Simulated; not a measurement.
How long does CCSD(T) take for C5H4ClNO2?

C5H4ClNO2 (SMILES O=C1C=C(Cl)NC(=O)C1) has 13 atoms, and is taken here as neutral and with spin multiplicity 1. A run at the CCSD(T)/def2-SVP level (150 basis functions) finished in 14 s, on 4 threads of an AMD EPYC 9R45 (Zen 5). Every run below took under a minute.

Neighbour distances include: C–Cl 1.72 Å, C–O 1.20 to 1.21 Å, C–N 1.37 to 1.39 Å, C–C 1.35 to 1.52 Å. Single points, run with an electronic-structure code. Each run used 4 threads of an AMD EPYC 9R45 (Zen 5).

Method   Basis                       Energy (hartree)  Correlation energy (hartree)  Wall time  Notes
MP2      def2-TZVPP (346 functions)  −857.13527        −1.61911                      5.4 s      13 frozen orbitals
CCSD(T)  def2-SVP (150 functions)    −856.28357        −1.38561                      14 s       13 frozen orbitals

No ratio is drawn from the two times, since the runs differ in settings.

Another geometry was used too. Neighbour distances include: C–Cl 1.72 Å, C–O 1.20 to 1.21 Å, C–N 1.36 to 1.38 Å, C–C 1.34 to 1.52 Å. Single point, run with an electronic-structure code. Settings: def2-SVP (150 functions); no search from other starts. r²SCAN-D4 took 0.74 s on 4 threads of an AMD EPYC 9R45 (Zen 5). Result: energy −857.67181 hartree.

The CCSD(T)/def2-SVP run was launched with:
    dft run input.yaml --threads 4 --pin off --max-ram 7830MiB --events-out events.jsonl --progress --plain --runs-dir runs

Each time is the wall time of a single run on a host shared with other jobs, which makes it rough. The program was a development build of December 2026, and later builds may differ in speed. Unless noted, its times include a search for a lower state from other starts. The results hold for the settings shown, and need not be converged.
